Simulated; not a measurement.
# Timings for C10H18Hf: PBE, PBE0 and more

C10H18Hf has 29 atoms, and is taken here as neutral and with spin multiplicity 3, which need not be its ground state. A run at the PBE0-D4/def2-TZVP level (458 basis functions) took 11 s, on one NVIDIA H100 GPU and 2 threads of an AMD EPYC 7R13 (Zen 3). Every run below took under a minute.

Neighbour distances: Hf–C 2.49 Å, C–C 1.43 to 1.50 Å, Hf–H 1.88 Å, C–H 1.11 Å. Single points, run with an electronic-structure code. Settings: def2-TZVP (458 functions); unrestricted; no search from other starts; density fitting; core potential. Each run used one NVIDIA H100 GPU and 2 threads of an AMD EPYC 7R13 (Zen 3).

| Method | Energy (hartree) | Wall time | Notes |
| --- | --- | --- | --- |
| PBE-D4 | −439.42227 | 9.0 s | started from an earlier run |
| r²SCAN-D4 | −439.70698 | 18 s | started from an earlier run |
| PBE0-D4 | −439.43977 | 11 s |  |

No ratio to PBE-D4 is drawn for r²SCAN-D4 or PBE0-D4, because of different settings or a start from an earlier run.

The PBE0-D4 run was launched with `dft run in.yaml --threads 2 --pin off --events-out ev --progress --plain --max-ram 22528MiB --backend cuda --devices 0, --max-vram 18GiB`.

Each time is the wall time of a single run on a host shared with other jobs, which makes it rough. Other jobs may have used the GPU too. The times of the program are those of a development build of December 2026. Results belong to these settings; their convergence is not shown here.
